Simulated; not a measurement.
# How long does r²SCAN take for Si2PN?

Si2PN (SMILES [Si]=N[Si]#P) has 4 atoms, and is taken here as neutral and with spin multiplicity 3, which need not be its ground state. A run at the r²SCAN-D4/def2-SVP level (68 basis functions) finished in 6.3 s, on 1 thread of an Arm Neoverse V1.

Neighbour distances: Si–P 2.13 Å, Si–N 1.62 to 1.69 Å. Single points, computed with an electronic-structure code. Settings: unrestricted. Each one ran with 1 thread of an Arm Neoverse V1.
- r²SCAN-D4 (def2-SVP, 68 functions; no search from other starts): 6.3 s; energy −974.57423 hartree
- HF (STO-3G, 32 functions): 2.3 s; energy −961.74462 hartree

No cost ratio is given, since the runs differ in settings. ⟨S²⟩ of the unrestricted determinant reaches 2.92, against 2.00 for a pure spin state.

The r²SCAN-D4/def2-SVP run was launched with `dft run input.yaml --threads 1 --pin off --max-ram 2610MiB --events-out events.jsonl --progress --plain --runs-dir runs`.

Times are wall-clock times, each measured once on a shared host, where other jobs can slow it. The times of the program are those of a development build of December 2026. Unless noted, its times include a search for a lower state from other starts. The results hold for the settings shown, and need not be converged.
